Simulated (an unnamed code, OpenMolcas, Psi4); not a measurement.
# What PBE and CCSD(T) cost for HfH2O2Cl2

HfH2O2Cl2 has 7 atoms, and is taken here as neutral and with spin multiplicity 1. A run at the CCSD(T)/def2-TZVPP level (230 basis functions) took 7.5 s in the unnamed code, on one NVIDIA H100 GPU and 2 threads of an AMD EPYC 7R13 (Zen 3).

Neighbour distances: Hf–Cl 2.36 Å, Hf–O 1.90 Å, O–H 0.95 Å. The geometry need not be a minimum. Single points, computed with the unnamed code. Settings: core potential.

| Method | Basis | Energy (hartree) | Correlation energy (hartree) | HOMO–LUMO gap (eV) | Wall time | Hardware | Notes |
| --- | --- | --- | --- | --- | --- | --- | --- |
| LDA | def2-TZVPP (230 functions) | −1116.32293 | – | – | 2.0 s | 2 threads, AMD EPYC 7R13 (Zen 3) |  |
| PBE-D4 | def2-TZVPP (230 functions) | −1119.97615 | – | – | 3.1 s | 2 threads, AMD EPYC 7R13 (Zen 3) |  |
| B97M-V | def2-TZVPP (230 functions) | −1120.21076 | – | – | 12 s | 2 threads, AMD EPYC 7R13 (Zen 3) |  |
| r²SCAN-D4 | def2-TZVPP (230 functions) | −1120.38121 | – | – | 6.0 s | 2 threads, AMD EPYC 7R13 (Zen 3) |  |
| B3LYP-D4 | def2-TZVPP (230 functions) | −1120.54290 | – | – | 5.0 s | 2 threads, AMD EPYC 7R13 (Zen 3) |  |
| PBE0-D4 | def2-TZVPP (230 functions) | −1120.01321 | – | 8.24 | 5.0 s | 2 threads, AMD EPYC 7R13 (Zen 3) |  |
| ωB97M-V | def2-TZVPP (230 functions) | −1120.32128 | – | – | 12 s | 2 threads, AMD EPYC 7R13 (Zen 3) |  |
| B2PLYP | def2-TZVPP (230 functions) | −1120.03255 | – | – | 8.0 s | 2 threads, AMD EPYC 7R13 (Zen 3) | 12 frozen orbitals |
| MP2 | def2-QZVPP (395 functions) | −1119.13185 | −1.30402 | – | 8.5 s | 1 × NVIDIA H100 + 2 threads, AMD EPYC 7R13 (Zen 3) | 12 frozen orbitals |
| RPA@PBE | def2-TZVPP (230 functions) | −1119.52004 | −1.80176 | – | 7.5 s | 2 threads, AMD EPYC 7R13 (Zen 3) | 12 frozen orbitals |
| CCSD(T) | def2-TZVPP (230 functions) | −1119.04436 | −1.24972 | – | 7.5 s | 1 × NVIDIA H100 + 2 threads, AMD EPYC 7R13 (Zen 3) | 12 frozen orbitals |

On like hardware and at like settings, ωB97M-V/def2-TZVPP took about 3.9 times as long as PBE-D4/def2-TZVPP, B2PLYP/def2-TZVPP about 2.6 times and RPA@PBE/def2-TZVPP about 2.4 times. No ratio to PBE-D4/def2-TZVPP is drawn for MP2/def2-QZVPP or CCSD(T)/def2-TZVPP, since the runs differ in hardware or settings.

Neighbour distances: Hf–Cl 2.36 Å, Hf–O 1.90 Å, O–H 0.95 Å. Single points, run with Psi4 1.11. Settings: def2-SVP (106 functions); core potential.

| Method | Energy (hartree) | Correlation energy (hartree) | HOMO–LUMO gap (eV) | Dipole (D) | Hardware | Notes |
| --- | --- | --- | --- | --- | --- | --- |
| SVWN5 | −1115.81843 | – | 5.98 | 4.04 | 1 thread, Intel Xeon 6975P-C (Granite Rapids) | also forces |
| r²SCAN | −1119.86442 | – | 6.62 | 4.16 | 1 thread, Intel Xeon 6975P-C (Granite Rapids) | also forces |
| HF | −1117.27144 | – | 14.26 | 4.19 | 1 thread, Intel Xeon at 2.5 GHz (Skylake/Cascade Lake) | also forces |
| HSE06 | −1119.54287 | – | 7.50 | 4.10 | 1 thread, Intel Xeon 6975P-C (Granite Rapids) | also forces |
| DSD-PBEP86 | −1118.82148 | – | – | – | 1 thread, Intel Xeon 6975P-C (Granite Rapids) | 12 frozen orbitals; density fitting for correlation |
| MP2 | −1118.13057 | −0.85913 | – | – | 1 thread, Intel Xeon at 2.5 GHz (Skylake/Cascade Lake) | 12 frozen orbitals |
| MP3 | −1118.14251 | −0.87107 | – | – | 1 thread, Intel Xeon 6975P-C (Granite Rapids) | 12 frozen orbitals |
| CCSD(T) | −1118.17848 | −0.90704 | – | – | 1 thread, AMD EPYC 7R43 (Zen 3) | 12 frozen orbitals |

MP2 gives 95 % of the correlation energy of CCSD(T).

The geometry is the same as just above. Single points, run with the unnamed code.

| Method | Basis | Energy (hartree) | Correlation energy (hartree) | HOMO–LUMO gap (eV) | Wall time | Hardware | Notes |
| --- | --- | --- | --- | --- | --- | --- | --- |
| PBE | def2-SVP (106 functions) | −1119.45162 | – | 6.04 | 4.2 s | 1 thread, AMD EPYC 9R45 (Zen 5) | core potential |
| CCSDT(Q) | ANO-RCC-MB (73 functions) | −16148.15220 | −0.24431 | – | 4.1 min | 1 thread, AMD EPYC (Zen 3) | 35 frozen orbitals |

No cost ratio is given, since the runs differ in hardware and settings.

The geometry is the same as just above. Single points, run with OpenMolcas 26.06. Settings: def2-SVP (106 functions); core potential. Hardware for each run: 1 thread of an AMD EPYC 9R45 (Zen 5).

| Method | Energy (hartree) | Correlation energy (hartree) | HOMO–LUMO gap (eV) | Dipole (D) | Notes |
| --- | --- | --- | --- | --- | --- |
| PBE | −1119.45162 | – | 6.04 | 4.03 | also forces |
| r²SCAN | −1119.86435 | – | 6.62 | 4.16 | also forces |
| HF | −1117.27144 | – | 14.26 | 4.19 | also forces |
| B3LYP | −1120.01183 | – | 7.79 | 4.02 | also forces |
| B2PLYP | −1119.41278 | – | – | – | 12 frozen orbitals |
| MP2 | −1118.13057 | −0.85913 | – | – | 12 frozen orbitals |
| CCSD(T) | −1118.17848 | −0.90704 | – | – | 12 frozen orbitals; Cholesky decomposition |

The CCSD(T)/def2-TZVPP run was launched with `dft run in.yaml --threads 2 --pin off --events-out ev --progress --plain --max-ram 32768MiB --backend cuda --devices 0, --max-vram 18GiB`.

Times are wall-clock times, each measured once on a shared host, where other jobs can slow it. Other jobs may have used the GPU too. The times of the unnamed code are those of a development build of December 2026. Unless noted, its times include a search for a lower state from other starts. The results hold for the settings shown, and need not be converged.
